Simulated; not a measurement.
# BeZn3Se4: results and run times by method

The system is a crystal of composition BeZn3Se4. A run at the r²SCAN level (16 atoms, 4×4×4 k mesh) finished in 3.0 min, on 1 thread of an Intel Xeon at 2.7 GHz. Every run below took under ten minutes.

Cell: 16 atoms, space group Pmn2_1, edges of 7.887, 6.828 and 6.488 Å, angles of 90°, 21.84 Å³ per atom. Single points with forces and stress, run with an electronic-structure code. Settings: a 4×4×4 k mesh; no spin polarisation. Each run used 1 thread of an Intel Xeon at 2.7 GHz.

| Method | Basis | Gap (eV) | Pressure (GPa) | Largest force (eV/Å) | Wall time | Notes |
| --- | --- | --- | --- | --- | --- | --- |
| PBE | PAW, 420 eV | 1.76 | 0.0 | 0.007 | 8.0 min | also DOS, populations and fields on a grid |
| r²SCAN | PAW, 500 eV | 2.35 | −1.9 | 0.147 | 3.0 min |  |

No cost ratio is given, since the runs differ in settings.

The r²SCAN run was launched with `dft run input.yaml --threads 1 --pin off --max-ram 2560MiB --backend cpu --events-out ev --progress --plain --runs-dir out`.

Times are wall-clock times, each measured once on a shared host, where other jobs can slow it. The times of the program are those of a development build of December 2026. Gaps are read on the k mesh, which can miss the band edges. Results belong to these settings; their convergence is not shown here.
